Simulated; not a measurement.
# The cost of calculations on C4H6ClNSi

C4H6ClNSi (SMILES NC1=C(Cl)C=C[SiH2]1) has 13 atoms, and is taken here as neutral and with spin multiplicity 1. A run at the r²SCAN-D4/def2-SVP level (136 basis functions) needed 2.2 s, on 2 threads of an Intel Xeon 6975P-C (Granite Rapids).

Neighbour distances include: C–Cl 1.75 Å, Si–C 1.87 to 1.91 Å, C–N 1.36 Å, C–C 1.34 to 1.44 Å. Single points, run with an electronic-structure code. Hardware for each run: 2 threads of an Intel Xeon 6975P-C (Granite Rapids).
- r²SCAN-D4 (def2-SVP, 136 functions; no search from other starts): 2.2 s; energy −959.88284 hartree, HOMO–LUMO gap 2.78 eV
- HF (STO-3G, 49 functions): 0.28 s; energy −946.98625 hartree

No cost ratio is given, since the runs differ in settings.

The r²SCAN-D4/def2-SVP run was launched with `dft run input.yaml --threads 2 --pin off --max-ram 5220MiB --events-out events.jsonl --progress --plain --runs-dir runs`.

Times are wall-clock times, each measured once on a shared host, where other jobs can slow it. The times of the program are those of a development build of December 2026. Unless noted, its times include a search for a lower state from other starts. Results belong to these settings; their convergence is not shown here.
